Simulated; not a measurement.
# ZrAu at 2 levels of theory: results, times and hardware

The system is a crystal of composition ZrAu. A relaxation of cell and atoms at the r²SCAN level (2 atoms, 12×12×10 k mesh) needed 26 s, on 2 threads of an Intel Xeon Platinum 8488C (Sapphire Rapids). Every run below took under five minutes.

Starting cell: 2 atoms, space group P4/mmm, edges of 3.166, 3.166 and 3.918 Å, angles of 90°, 19.63 Å³ per atom. Relaxations of cell and atoms, computed with an electronic-structure code. Settings: no spin polarisation.

| Method | Basis | k mesh | Relaxed volume (Å³/atom) | Gap (eV) | Wall time | Hardware | Notes |
| --- | --- | --- | --- | --- | --- | --- | --- |
| PBE-D3(BJ) | PAW, 420 eV | 18×18×14 | 18.95 | none | 2.6 min | 1 thread, Arm Neoverse V1 | also fields on a grid |
| r²SCAN | PAW, 500 eV | 12×12×10 | 19.54 | none | 26 s | 2 threads, Intel Xeon Platinum 8488C (Sapphire Rapids) |  |

No cost ratio is given, since the runs differ in hardware and settings.

The r²SCAN run was launched with `dft run input.yaml --threads 2 --pin off --max-ram 5120MiB --backend cpu --events-out ev --progress --plain --runs-dir out`.

Each time is the wall time of a single run on a host shared with other jobs, which makes it rough. The program was a development build of December 2026, and later builds may differ in speed. Results belong to these settings; their convergence is not shown here.
